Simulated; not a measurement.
Timings for Ru2Cl6: PBE, PBE0 and more

Ru2Cl6 has 8 atoms, and is taken here with a charge of −1 and with spin multiplicity 2. A run at the PBE0-D4/def2-TZVP level (302 basis functions) finished in 2.0 min, on 4 threads of an Intel Xeon 6975P-C (Granite Rapids). Every run below took under five minutes.

Neighbour distances: Ru–Ru 2.14 Å, Ru–Cl 2.25 to 2.46 Å. Single points, run with an electronic-structure code. Settings: def2-TZVP (302 functions); unrestricted; no search from other starts; core potential. Each run used 4 threads of an Intel Xeon 6975P-C (Granite Rapids).

Method     Energy (hartree)  Wall time  Notes
PBE-D4     −2950.45414       16 s       started from an earlier run
r²SCAN-D4  −2951.40276       35 s       started from an earlier run
PBE0-D4    −2950.53300       2.0 min

No ratio to PBE-D4 is drawn for r²SCAN-D4 or PBE0-D4, because of different settings or a start from an earlier run. ⟨S²⟩ of the unrestricted determinant reaches 1.32, against 0.75 for a pure spin state.

The PBE0-D4 run was launched with:
    dft run in.yaml --threads 4 --pin off --events-out ev --progress --plain --max-ram 6963MiB

Times are wall-clock times, each measured once on a host shared with other jobs, which makes it rough. The times of the program are those of a development build of December 2026. The results hold for the settings shown, and need not be converged.
